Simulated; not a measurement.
# The cost of calculations on LiLaSe2

The system is a crystal of composition LiLaSe2. A run at the HSE06 level (4 atoms, 4×4×4 k mesh) took 50 s, on 4 threads of an Intel Xeon Platinum 8488C (Sapphire Rapids). Every run below took under a minute.

Cell: 4 atoms, space group R-3m, edges of 6.969 Å, angles of 36°, 26.12 Å³ per atom. Single points with forces and stress, computed with an electronic-structure code. Settings: no spin polarisation.
- PBE (plane waves to 420 eV with PAW; 8×8×8 mesh; also bands on a path): 7.1 s on 2 threads of an Arm Neoverse V1; gap 1.82 eV, pressure 0.1 GPa, largest force 0.032 eV/Å
- r²SCAN (plane waves to 500 eV with PAW; 6×6×6 mesh): 8.4 s on 2 threads of an Arm Neoverse V1; gap 2.18 eV, pressure 0.0 GPa, largest force 0.000 eV/Å
- HSE06 (plane waves to 420 eV with PAW; 4×4×4 mesh; also bands on a path and fields on a grid): 50 s on 4 threads of an Intel Xeon Platinum 8488C (Sapphire Rapids); gap 2.46 eV, pressure −0.4 GPa, largest force 0.012 eV/Å

No ratio to PBE is drawn for r²SCAN or HSE06, since the runs differ in hardware or settings.

Starting cell: 4 atoms, space group R-3m, edges of 6.957 Å, angles of 36.1°, 26.11 Å³ per atom. Relaxations of cell and atoms, run with an electronic-structure code. Settings: a 6×6×6 k mesh; no spin polarisation. Hardware for each run: 2 threads of an Arm Neoverse V2.
- PBEsol (plane waves to 420 eV with PAW): 17 s; relaxed volume 24.89 Å³/atom, gap 1.59 eV
- r²SCAN (plane waves to 500 eV with PAW): 26 s; relaxed volume 26.12 Å³/atom, gap 2.18 eV

No ratio is drawn from the two times, since the runs differ in settings.

The HSE06 run was launched with `dft run input.yaml --threads 4 --pin off --max-ram 5529MiB --backend cpu --events-out ev --progress --plain --runs-dir out`.

Times are wall-clock times, each measured once on a host shared with other jobs, which makes it rough. The program was a development build of December 2026, and later builds may differ in speed. Gaps are read on the k mesh, which can miss the band edges. The results hold for the settings shown, and need not be converged.
